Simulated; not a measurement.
Si2H2S at 2 levels of theory: results, times and hardware

Si2H2S has 5 atoms, and is taken here as neutral and with spin multiplicity 1. A run at the CCSD(T)/def2-TZVPP level (154 basis functions) needed 9.9 s, on 1 thread of an Intel Xeon at 2.6 GHz (Ice Lake). Every run below took under a minute.

Neighbour distances: Si–S 2.18 Å, Si–Si 2.40 Å, Si–H 1.72 Å. Single points, run with an electronic-structure code. Each one ran with 1 thread of an Intel Xeon at 2.6 GHz (Ice Lake).

Method   Basis                       Energy (hartree)  Correlation energy (hartree)  HOMO–LUMO gap (eV)  Dipole (D)  Wall time  Notes
PBE0     def2-TZVPD (150 functions)  −978.01446        –                             4.66                1.47        4.5 s      also forces
CCSD(T)  def2-TZVPP (154 functions)  −977.02164        −0.46419                      –                   –           9.9 s      15 frozen orbitals

No ratio is drawn from the two times, since the runs differ in settings.

The CCSD(T)/def2-TZVPP run was launched with:
    dft run input.yaml --threads 1 --pin off --max-ram 2610MiB --events-out events.jsonl --progress --plain --runs-dir runs

Each time is the wall time of a single run on a shared host, where other jobs can slow it. The program was a development build of December 2026, and later builds may differ in speed. Unless noted, its times include a search for a lower state from other starts. Results belong to these settings; their convergence is not shown here.
